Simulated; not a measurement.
# What HF and r²SCAN cost for C5H8O2

C5H8O2 (SMILES COC=CC=CO) has 15 atoms, and is taken here as neutral and with spin multiplicity 1. A run at the r²SCAN-D4/def2-SVP level (138 basis functions) took 1.5 s, on 2 threads of an Intel Xeon Platinum 8488C (Sapphire Rapids).

Neighbour distances: C–O 1.36 to 1.41 Å, C–C 1.33 to 1.44 Å, O–H 0.97 Å, C–H 1.08 to 1.10 Å. Single points, computed with an electronic-structure code. Hardware for each run: 2 threads of an Intel Xeon Platinum 8488C (Sapphire Rapids).
- r²SCAN-D4 (def2-SVP, 138 functions; no search from other starts): 1.5 s; energy −345.28300 hartree, HOMO–LUMO gap 3.87 eV
- HF (STO-3G, 43 functions): 0.22 s; energy −339.27763 hartree

No ratio is drawn from the two times, since the runs differ in settings.

The r²SCAN-D4/def2-SVP run was launched with `dft run input.yaml --threads 2 --pin off --max-ram 5220MiB --events-out events.jsonl --progress --plain --runs-dir runs`.

Times are wall-clock times, each measured once on a host shared with other jobs, which makes it rough. The times of the program are those of a development build of December 2026. Unless noted, its times include a search for a lower state from other starts. Results belong to these settings; their convergence is not shown here.
